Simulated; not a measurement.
# Mg6Se6: results and run times by method

Mg6Se6 has 12 atoms, and is taken here as neutral and with spin multiplicity 1. A run at the PBE0-D4/def2-SVP level (300 basis functions) finished in 35 s, on 4 threads of an Arm Neoverse V1, building on an earlier run. Every run below took under a minute.

Neighbour distances: Mg–Se 2.42 Å. Single points, run with an electronic-structure code. Settings: no search from other starts. Hardware for each run: 4 threads of an Arm Neoverse V1.

| Method | Basis | Energy (hartree) | HOMO–LUMO gap (eV) | Dipole (D) | Wall time | Notes |
| --- | --- | --- | --- | --- | --- | --- |
| PBE-D4 | def2-SVP (300 functions) | −15605.35923 | 2.78 | 0.22 | 17 s | started from an earlier run; also forces |
| r²SCAN-D4 | def2-SVP (300 functions) | −15608.09300 | 3.22 | – | 34 s | started from an earlier run |
| HF | 6-31G (240 functions) | −15595.10367 | 8.50 | – | 15 s |  |
| B3LYP-D4 | 6-31G (240 functions) | −15608.44715 | 3.76 | – | 21 s |  |
| PBE0-D4 | def2-SVP (300 functions) | −15605.93924 | 4.39 | – | 35 s | started from an earlier run |

With matching settings and hardware, B3LYP-D4/6-31G took about 1.4 times as long as HF/6-31G. No ratio to HF/6-31G is drawn for PBE0-D4/def2-SVP, since the runs differ in settings.

The PBE0-D4/def2-SVP run was launched with `dft run in.yaml --threads 4 --pin off --events-out ev --progress --plain --max-ram 6963MiB`.

Times are wall-clock times, each measured once on a shared host, where other jobs can slow it. The times of the program are those of a development build of December 2026. The results hold for the settings shown, and need not be converged.
